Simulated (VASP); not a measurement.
# Timings for MgGaBO4: PBE and r²SCAN

The system is a periodic cell of composition MgGaBO4. A run at the r²SCAN level (28 atoms, 3×7×3 k mesh) took 26 min in VASP, with 1 MPI rank on an AMD EPYC 9R45 (Zen 5).

Cell: 28 atoms, space group Pnma, edges of 9.316, 3.114 and 9.400 Å, angles of 90°, 9.74 Å³ per atom. Single points with forces, stress and field gradients, computed with VASP 6.6.1. Settings: plane waves to 520 eV with PAW (B, Ga_d, Mg, O); a 3×7×3 k mesh; no spin polarisation.
- PBE: 24 min with 1 MPI rank on an AMD EPYC 7R13 (Zen 3); gap 3.10 eV, pressure 0.1 GPa, largest force 0.124 eV/Å
- r²SCAN: 26 min with 1 MPI rank on an AMD EPYC 9R45 (Zen 5); gap 3.72 eV, pressure −6.4 GPa, largest force 0.172 eV/Å

No cost ratio is given, since the runs differ in hardware and settings. The gap is 0.62 eV wider with r²SCAN than with PBE. The time of r²SCAN includes a first step with PBE, which took 6.2 min.

Each step of the r²SCAN run was launched with `mpirun -np 1 vasp_std > vasp.out`.

Each time is the wall time of a single run on a shared host, where other jobs can slow it. Gaps are read on the k mesh, which can miss the band edges. Results belong to these settings; their convergence is not shown here.
